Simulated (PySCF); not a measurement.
How long does ωB97X take for YOF?

YOF has 3 atoms, and is taken here as neutral and with spin multiplicity 1. A run at the ωB97X level (59 basis functions) finished in 1.5 s in PySCF, on 2 threads of an Arm Neoverse V1, building on an earlier run.

Neighbour distances: Y–F 2.02 Å, Y–O 1.82 Å. Single points with forces, run with PySCF 2.14.0. Settings: Y def2-SVP with ECP28, O def2-SVP, F def2-SVP (59 functions); density fitting; started from an earlier run. Hardware for each run: 2 threads of an Arm Neoverse V1.

Method  Energy (hartree)  HOMO–LUMO gap (eV)  Dipole (D)  Wall time
HF      −212.10979        9.37                8.83        0.60 s
ωB97X   −213.29041        8.26                7.82        1.5 s

No cost ratio is given, because of a start from an earlier run.

The ωB97X run was launched with:
    OMP_NUM_THREADS=2 python run.py

Times are wall-clock times, each measured once on a shared host, where other jobs can slow it. The results hold for the settings shown, and need not be converged.
